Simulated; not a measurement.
# The cost of calculations on CH5AlCl2Si

CH5AlCl2Si (SMILES [CH3][Al]([Cl])[SiH2]Cl) has 10 atoms, and is taken here as neutral and with spin multiplicity 1. A run at the r²SCAN-D4/def2-SVP level (111 basis functions) needed 1.9 s, on 2 threads of an Arm Neoverse V2. Every run below took under ten seconds.

Neighbour distances include: Si–Cl 2.05 Å, Al–Cl 2.03 Å, Al–Si 2.44 Å, Al–C 1.99 Å. Single points, computed with an electronic-structure code. Each run used 2 threads of an Arm Neoverse V2.

| Method | Basis | Energy (hartree) | Wall time | Notes |
| --- | --- | --- | --- | --- |
| r²SCAN-D4 | def2-SVP (111 functions) | −1492.93425 | 1.9 s | no search from other starts |
| HF | STO-3G (46 functions) | −1474.27818 | 0.16 s |  |

No ratio is drawn from the two times, since the runs differ in settings.

The r²SCAN-D4/def2-SVP run was launched with `dft run input.yaml --threads 2 --pin off --max-ram 4350MiB --events-out events.jsonl --progress --plain --runs-dir runs`.

Times are wall-clock times, each measured once on a host shared with other jobs, which makes it rough. The program was a development build of December 2026, and later builds may differ in speed. Unless noted, its times include a search for a lower state from other starts. Results belong to these settings; their convergence is not shown here.
